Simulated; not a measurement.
# How long does CCSD(T) take for GaSi2NH6Cl2?

GaSi2NH6Cl2 (SMILES [SiH3][N]([SiH3])[Ga]([Cl])[Cl]) has 12 atoms, and is taken here as neutral and with spin multiplicity 1. A run at the CCSD(T)/def2-SVP level (148 basis functions) took 20 s, on 4 threads of an Arm Neoverse V2.

Neighbour distances: Ga–Cl 2.12 to 2.13 Å, Ga–N 1.82 Å, Si–N 1.74 to 1.75 Å, Si–H 1.48 to 1.49 Å. Single points, run with an electronic-structure code. Hardware for each run: 4 threads of an Arm Neoverse V2.

| Method | Basis | Energy (hartree) | Correlation energy (hartree) | HOMO–LUMO gap (eV) | Dipole (D) | Wall time | Notes |
| --- | --- | --- | --- | --- | --- | --- | --- |
| BLYP-D4 | def2-TZVPP (331 functions) | −3482.90012 | – | 4.38 | – | 4.3 s |  |
| revPBE-D4 | def2-TZVPP (331 functions) | −3482.41866 | – | 4.52 | – | 4.5 s |  |
| B97M-V | def2-TZVPP (331 functions) | −3482.08259 | – | 5.00 | – | 18 s |  |
| r²SCAN-D4 | def2-TZVPP (331 functions) | −3482.69614 | – | 5.00 | 1.25 | 11 s | also forces |
| BHLYP-D4 | def2-TZVPP (331 functions) | −3482.81683 | – | 8.79 | – | 9.5 s |  |
| HSE06-D4 | def2-TZVPP (331 functions) | −3481.95669 | – | 5.87 | – | 10 s |  |
| PBE0-D4 | def2-TZVPP (331 functions) | −3481.98946 | – | 6.64 | – | 9.0 s |  |
| PBE-QIDH | def2-TZVPP (331 functions) | −3481.30637 | – | – | – | 13 s | 30 frozen orbitals |
| MP2 | def2-TZVPP (331 functions) | −3479.37729 | −1.05408 | – | – | 8.5 s | 30 frozen orbitals |
| RPA@PBE | def2-TZVPP (331 functions) | −3479.99097 | −1.77035 | – | – | 12 s | 30 frozen orbitals |
| CCSD(T) | def2-SVP (148 functions) | −3478.40436 | −0.92054 | – | – | 20 s | 30 frozen orbitals |

At the same numerical settings on the same kind of machine, PBE-QIDH/def2-TZVPP took about 2.9 times as long as BLYP-D4/def2-TZVPP, MP2/def2-TZVPP about 2.0 times and RPA@PBE/def2-TZVPP about 2.7 times. No ratio to BLYP-D4/def2-TZVPP is drawn for r²SCAN-D4/def2-TZVPP or CCSD(T)/def2-SVP, since the runs differ in settings.

The CCSD(T)/def2-SVP run was launched with `dft run in.yaml --threads 4 --pin off --events-out ev --progress --plain --max-ram 11315MiB`.

Each time is the wall time of a single run on a shared host, where other jobs can slow it. The times of the program are those of a development build of December 2026. Unless noted, its times include a search for a lower state from other starts. The results hold for the settings shown, and need not be converged.
